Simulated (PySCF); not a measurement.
# How long does B3LYP take for Ho4N4?

Ho4N4 has 8 atoms, and is taken here as neutral and with spin multiplicity 1. A run at the B3LYP level (188 basis functions) needed 21 s in PySCF, on 4 threads of an Arm Neoverse V1, building on an earlier run. Every run below took under a minute.

Neighbour distances: Ho–Ho 3.19 Å, Ho–N 2.17 Å. Single points with forces, run with PySCF 2.14.0. Settings: Ho lcecp-1-SVP with ECP56, N def2-SVP (188 functions); density fitting; 10 f electrons in the core, outside the multiplicity; started from an earlier run. Each run used 4 threads of an Arm Neoverse V1.

| Method | Energy (hartree) | HOMO–LUMO gap (eV) | Wall time |
| --- | --- | --- | --- |
| TPSS | −369.83056 | 2.20 | 26 s |
| HF | −366.67590 | 7.16 | 18 s |
| B3LYP | −369.80036 | 3.09 | 21 s |
| PBE0 | −369.48130 | 3.52 | 21 s |

No ratio to TPSS is drawn for B3LYP or PBE0, because of a start from an earlier run.

The B3LYP run was launched with `OMP_NUM_THREADS=4 python run.py`.

Times are wall-clock times, each measured once on a host shared with other jobs, which makes it rough. Results belong to these settings; their convergence is not shown here.
